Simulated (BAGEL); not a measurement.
# C2H2NS2: results and run times by method

C2H2NS2 (SMILES c1ns[cH+]s1) has 7 atoms, and is taken here with a charge of +1 and with spin multiplicity 1. A run at the B3LYP/def2-SVP level (88 basis functions) needed 8.4 s in BAGEL, on 1 thread of an Arm Neoverse V1. Every run below took under ten seconds.

Neighbour distances: N–S 1.61 Å, C–S 1.68 to 1.74 Å, C–N 1.27 Å, C–H 1.08 Å. Single points, computed with BAGEL 1.2.2. Settings: def2-SVP (88 functions); density fitting with qzvpp-jkfit. Each run used 1 thread of an Arm Neoverse V1.

| Method | Energy (hartree) | HOMO–LUMO gap (eV) | Wall time |
| --- | --- | --- | --- |
| HF | −925.73912 | 11.87 | 2.0 s |
| B3LYP | −927.91374 | 5.56 | 8.4 s |
| PBE0 | −927.45595 | 6.03 | 8.1 s |

No ratio to HF is drawn for B3LYP or PBE0, because of a very short run.

The B3LYP run was launched with `BAGEL_NUM_THREADS=1 BAGEL input.json > input.out`.

Times are wall-clock times, each measured once on a shared host, where other jobs can slow it. The results hold for the settings shown, and need not be converged.
